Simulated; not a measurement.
# C2H8AlNS: results and run times by method

C2H8AlNS has 13 atoms, and is taken here as neutral and with spin multiplicity 1. A run at the r²SCAN-D4/def2-SVP level (118 basis functions) needed 1.4 s, on 2 threads of an Intel Xeon 6975P-C (Granite Rapids). Every run below took under ten seconds.

Neighbour distances include: Al–S 2.48 Å, C–S 1.88 Å, Al–N 2.01 Å, Al–C 1.98 to 2.00 Å. Single points, run with an electronic-structure code. Each one ran with 2 threads of an Intel Xeon 6975P-C (Granite Rapids).
- r²SCAN-D4 (def2-SVP, 118 functions; no search from other starts): 1.4 s; energy −775.94544 hartree, HOMO–LUMO gap 5.54 eV
- HF (STO-3G, 41 functions): 0.16 s; energy −765.38078 hartree

No ratio is drawn from the two times, since the runs differ in settings.

The r²SCAN-D4/def2-SVP run was launched with `dft run input.yaml --threads 2 --pin off --max-ram 5220MiB --events-out events.jsonl --progress --plain --runs-dir runs`.

Each time is the wall time of a single run on a host shared with other jobs, which makes it rough. The program was a development build of December 2026, and later builds may differ in speed. Unless noted, its times include a search for a lower state from other starts. Results belong to these settings; their convergence is not shown here.
